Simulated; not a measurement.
Pt36B: results and run times by method

The system is a supercell of composition Pt36B. A run at the r²SCAN level (37 atoms, 2×2×2 k mesh) needed 10 s, on one NVIDIA H100 GPU and 2 threads of an AMD EPYC 7R13 (Zen 3).

Cell: 37 atoms, edges of 8.421, 8.421 and 11.228 Å, angles of 60°, 15.21 Å³ per atom. Single points with forces, computed with an electronic-structure code. Settings: a 2×2×2 k mesh; no spin polarisation. Each run used one NVIDIA H100 GPU and 2 threads of an AMD EPYC 7R13 (Zen 3).

Method  Basis                         Gap (eV)  Largest force (eV/Å)  Wall time
LDA     PAW (an earlier set), 420 eV  none      0.042                 5.8 s
PBEsol  PAW (an earlier set), 420 eV  none      0.055                 6.9 s
r²SCAN  PAW (an earlier set), 500 eV  none      0.028                 10 s

No ratio to LDA is drawn for r²SCAN, since the runs differ in settings.

Each time is the wall time of a single run on a shared host, where other jobs can slow it. Other jobs may have used the GPU too. The times of the program are those of a development build of December 2026. The 2×2×2 mesh is coarse, and a denser one would cost more. The results hold for the settings shown, and need not be converged.
